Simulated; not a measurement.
# How long does r²SCAN take for LiBH2SeO2?

LiBH2SeO2 has 7 atoms, and is taken here as neutral and with spin multiplicity 1. A run at the r²SCAN-D4/def2-SVP level (93 basis functions) needed 1.6 s, on 1 thread of an Intel Xeon Platinum 8488C (Sapphire Rapids). Every run below took under ten seconds.

Neighbour distances: B–Se 1.76 Å, B–O 1.24 Å, Li–O 1.64 to 1.83 Å, O–H 0.96 Å. Single points, run with an electronic-structure code. Each one ran with 1 thread of an Intel Xeon Platinum 8488C (Sapphire Rapids).

| Method | Basis | Energy (hartree) | Wall time | Notes |
| --- | --- | --- | --- | --- |
| r²SCAN-D4 | def2-SVP (93 functions) | −2585.21374 | 1.6 s | no search from other starts |
| HF | STO-3G (40 functions) | −2554.29783 | 0.26 s |  |

No cost ratio is given, since the runs differ in settings.

The r²SCAN-D4/def2-SVP run was launched with `dft run input.yaml --threads 1 --pin off --max-ram 2610MiB --events-out events.jsonl --progress --plain --runs-dir runs`.

Times are wall-clock times, each measured once on a shared host, where other jobs can slow it. The times of the program are those of a development build of December 2026. Unless noted, its times include a search for a lower state from other starts. The results hold for the settings shown, and need not be converged.
